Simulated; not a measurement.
# The cost of calculations on C2H5F2In

C2H5F2In (SMILES C[CH2][In]([F])[F]) has 10 atoms, and is taken here as neutral and with spin multiplicity 1. A run at the CCSD(T)/def2-TZVPP level (244 basis functions) finished in 4.4 min, on 4 threads of an Arm Neoverse V1. Every run below took under five minutes.

Neighbour distances: In–F 1.94 to 1.95 Å, In–C 2.14 Å, C–C 1.52 Å, C–H 1.09 Å. Single points, run with an electronic-structure code. Settings: core potential. Each one ran with 4 threads of an Arm Neoverse V1.

| Method | Basis | Energy (hartree) | Correlation energy (hartree) | HOMO–LUMO gap (eV) | Dipole (D) | Wall time | Notes |
| --- | --- | --- | --- | --- | --- | --- | --- |
| LDA | def2-TZVPP (244 functions) | −466.88205 | – | 4.71 | – | 1.2 s |  |
| BLYP-D4 | def2-TZVPP (244 functions) | −469.13986 | – | 4.69 | – | 2.0 s |  |
| B97M-V | def2-TZVPP (244 functions) | −469.15690 | – | 5.14 | – | 11 s |  |
| r²SCAN-D4 | def2-TZVPP (244 functions) | −469.16827 | – | 5.31 | 4.97 | 5.5 s | also forces |
| HSE06-D4 | def2-TZVPP (244 functions) | −468.92573 | – | 6.21 | – | 3.4 s |  |
| LC-ωPBE | def2-TZVPP (244 functions) | −469.10401 | – | 11.82 | – | 2.6 s |  |
| PBE0-D4 | def2-TZVPP (244 functions) | −468.94046 | – | 6.98 | – | 2.9 s |  |
| PBE-QIDH | def2-TZVPP (244 functions) | −468.69814 | – | – | – | 6.0 s | 8 frozen orbitals |
| MP2 | def2-QZVPP (460 functions) | −468.33064 | −1.40390 | – | – | 21 s | 8 frozen orbitals |
| RPA@PBE | def2-TZVPP (244 functions) | −468.57766 | −1.74227 | – | – | 9.0 s | 8 frozen orbitals |
| CCSD(T) | def2-TZVPP (244 functions) | −468.10564 | −1.19444 | – | – | 4.4 min | 8 frozen orbitals |

With matching settings and hardware, PBE-QIDH/def2-TZVPP took about 4.8 times as long as LDA/def2-TZVPP, RPA@PBE/def2-TZVPP about 7.2 times and CCSD(T)/def2-TZVPP about 210 times. No ratio to LDA/def2-TZVPP is drawn for r²SCAN-D4/def2-TZVPP or MP2/def2-QZVPP, since the runs differ in settings.

The CCSD(T)/def2-TZVPP run was launched with `dft run in.yaml --threads 4 --pin off --events-out ev --progress --plain --max-ram 10444MiB`.

Each time is the wall time of a single run on a host shared with other jobs, which makes it rough. The program was a development build of December 2026, and later builds may differ in speed. Unless noted, its times include a search for a lower state from other starts. The results hold for the settings shown, and need not be converged.
